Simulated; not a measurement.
# B3H3: results and run times by method

B3H3 has 6 atoms, and is taken here as neutral and with spin multiplicity 3, which need not be its ground state. A run at the PBE0-D4/def2-TZVPD level (138 basis functions) took 2.9 s, on 4 threads of an Arm Neoverse V1. Every run below took under ten seconds.

Neighbour distances: B–B 1.55 to 1.74 Å, B–H 1.20 Å. Single points, run with an electronic-structure code. Settings: def2-TZVPD (138 functions); unrestricted; no search from other starts. Hardware for each run: 4 threads of an Arm Neoverse V1.

| Method | Energy (hartree) | Wall time | Notes |
| --- | --- | --- | --- |
| PBE-D4 | −76.07530 | 2.3 s | started from an earlier run |
| r²SCAN-D4 | −76.15587 | 5.5 s | started from an earlier run |
| PBE0-D4 | −76.09727 | 2.9 s |  |

No ratio to PBE-D4 is drawn for r²SCAN-D4 or PBE0-D4, because of different settings or a start from an earlier run.

The PBE0-D4 run was launched with `dft run in.yaml --threads 4 --pin off --events-out ev --progress --plain --max-ram 3916MiB`.

Each time is the wall time of a single run on a host shared with other jobs, which makes it rough. The program was a development build of December 2026, and later builds may differ in speed. The results hold for the settings shown, and need not be converged.
